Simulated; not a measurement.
# Timings for Be10: PBE, PBE0 and more

Be10 has 10 atoms, and is taken here with a charge of −1 and with spin multiplicity 2. A run at the PBE0/def2-TZVPD level (220 basis functions) finished in 41 s, on 4 threads of an Arm Neoverse N1, building on an earlier run. Every run below took under a minute.

Neighbour distances: Be–Be 2.07 to 2.23 Å. Single points, computed with an electronic-structure code. Settings: def2-TZVPD (220 functions); unrestricted; no search from other starts; started from an earlier run. Hardware for each run: 4 threads of an Arm Neoverse N1.

| Method | Energy (hartree) | Wall time |
| --- | --- | --- |
| PBE | −147.13288 | 22 s |
| r²SCAN | −147.33923 | 47 s |
| PBE0 | −147.16870 | 41 s |

No ratio to PBE is drawn for r²SCAN or PBE0, because of a start from an earlier run. The highest filled level lies above zero in at least one run, where the extra charge is then held only by the finite basis.

The PBE0 run was launched with `dft run in.yaml --threads 4 --pin off --events-out ev --progress --plain --max-ram 3916MiB`.

Each time is the wall time of a single run on a host shared with other jobs, which makes it rough. The times of the program are those of a development build of December 2026. The results hold for the settings shown, and need not be converged.
